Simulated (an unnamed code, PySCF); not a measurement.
The cost of calculations on C4H6Cl2Si

C4H6Cl2Si (SMILES Cl[SiH2]C1=C(Cl)CC1) has 13 atoms, and is taken here as neutral and with spin multiplicity 1. A run at the CCSD(T)/def2-SVP level (140 basis functions) needed 24 s in the unnamed code, on 4 threads of an Arm Neoverse V1.

Neighbour distances include: Si–Cl 2.07 Å, C–Cl 1.71 Å, Si–C 1.85 Å, C–C 1.35 to 1.56 Å. Single points, computed with the unnamed code. Hardware for each run: 4 threads of an Arm Neoverse V1.

Method   Basis                       Energy (hartree)  Correlation energy (hartree)  Wall time  Notes
MP2      def2-TZVPP (334 functions)  −1364.13753       −1.14562                      15 s       19 frozen orbitals
CCSD(T)  def2-SVP (140 functions)    −1363.39859       −0.99707                      24 s       19 frozen orbitals

No cost ratio is given, since the runs differ in settings.

Another geometry was used too. Neighbour distances include: Si–Cl 2.02 Å, C–Cl 1.70 Å, Si–C 1.87 Å, C–C 1.34 to 1.55 Å. NMR calculation with field gradients, computed with PySCF 2.14.0 (with in-house routines). Settings: pcSseg-1 (170 functions); density fitting; PBE0. Result: mean C shielding 92.6 ppm, mean H shielding 28.08 ppm, HOMO–LUMO gap 6.66 eV.

Neighbour distances include: Si–Cl 2.02 Å, C–Cl 1.70 Å, Si–C 1.87 Å, C–C 1.34 to 1.55 Å. Single point, computed with the unnamed code. Settings: def2-SVP (140 functions); no search from other starts. r²SCAN-D4 took 2.5 s on 4 threads of an Arm Neoverse V1. Result: energy −1365.25959 hartree.

The CCSD(T)/def2-SVP run was launched with:
    dft run input.yaml --threads 4 --pin off --max-ram 7830MiB --events-out events.jsonl --progress --plain --runs-dir runs

Times are wall-clock times, each measured once on a shared host, where other jobs can slow it. The times of the unnamed code are those of a development build of December 2026. Unless noted, its times include a search for a lower state from other starts. The results hold for the settings shown, and need not be converged.
